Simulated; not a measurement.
# GaGeSiHO at 2 levels of theory: results, times and hardware

GaGeSiHO has 5 atoms, and is taken here as neutral and with spin multiplicity 3, which need not be its ground state. A run at the r²SCAN-D4/def2-SVP level (101 basis functions) finished in 3.6 s, on 1 thread of an Intel Xeon 6975P-C (Granite Rapids). Every run below took under a minute.

Neighbour distances include: Ge–Si 2.48 Å, Ga–Si 2.73 Å, Ge–O 1.97 Å, Ga–O 2.03 Å. No bond of normal length joins GaGeSiO and H, which come within 1.90 Å. Single points, run with an electronic-structure code. Settings: unrestricted. Each run used 1 thread of an Intel Xeon 6975P-C (Granite Rapids).

| Method | Basis | Energy (hartree) | Wall time | Notes |
| --- | --- | --- | --- | --- |
| r²SCAN-D4 | def2-SVP (101 functions) | −4366.41427 | 3.6 s | no search from other starts |
| HF | STO-3G (51 functions) | −4312.65997 | 21 s |  |

No ratio is drawn from the two times, since the runs differ in settings. ⟨S²⟩ of the unrestricted determinant reaches 2.98, against 2.00 for a pure spin state.

The r²SCAN-D4/def2-SVP run was launched with `dft run input.yaml --threads 1 --pin off --max-ram 2610MiB --events-out events.jsonl --progress --plain --runs-dir runs`.

Each time is the wall time of a single run on a host shared with other jobs, which makes it rough. The program was a development build of December 2026, and later builds may differ in speed. Unless noted, its times include a search for a lower state from other starts. The results hold for the settings shown, and need not be converged.
